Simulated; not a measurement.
# CoIn31As32: results and run times by method

The system is a supercell of composition CoIn31As32 with a charge of −1 per cell. A run at the HSE06 level (64 atoms, 1×1×1 shifted k mesh) needed 3.3 min, on one NVIDIA GB300 GPU and 8 threads of an Arm Neoverse V2.

Cell: 64 atoms, edges of 12.175 Å, angles of 90°, 28.20 Å³ per atom. Single point with forces, populations and analysis of states, computed with an electronic-structure code. Settings: plane waves to 420 eV with PAW; a 1×1×1 shifted k mesh; spin-polarised; symmetry off. HSE06 took 3.3 min on one NVIDIA GB300 GPU and 8 threads of an Arm Neoverse V2. Result: largest force 1.116 eV/Å.

At one k point in this cell, the results of HSE06 may be off. The forces show that the atoms are well away from equilibrium.

Starting cell: 64 atoms, edges of 12.175 Å, angles of 90°, 28.20 Å³ per atom. Its atoms' positions may differ from those above. Relaxation of the atoms, computed with an electronic-structure code. Further output: populations. Settings: plane waves to 420 eV with PAW; a 1×1×1 shifted k mesh; spin-polarised; symmetry off. PBEsol took 21 s on one NVIDIA GB300 GPU and 8 threads of an Arm Neoverse V2. Result: gap 0.38 eV, net moment 3.00 μB.

The HSE06 run was launched with `dft run in.yaml --threads 8 --pin off --max-ram 118750MiB --runs-dir r --events-out ev --progress --plain --backend cuda --devices 0,`.

Each time is the wall time of a single run on a shared host, where other jobs can slow it. Other jobs may have used the GPU too. The program was a development build of December 2026, and later builds may differ in speed. With spin, its times can include a search for a lower state. Gaps lie between the cell's highest filled and lowest empty level on the k mesh. The results hold for the settings shown, and need not be converged.
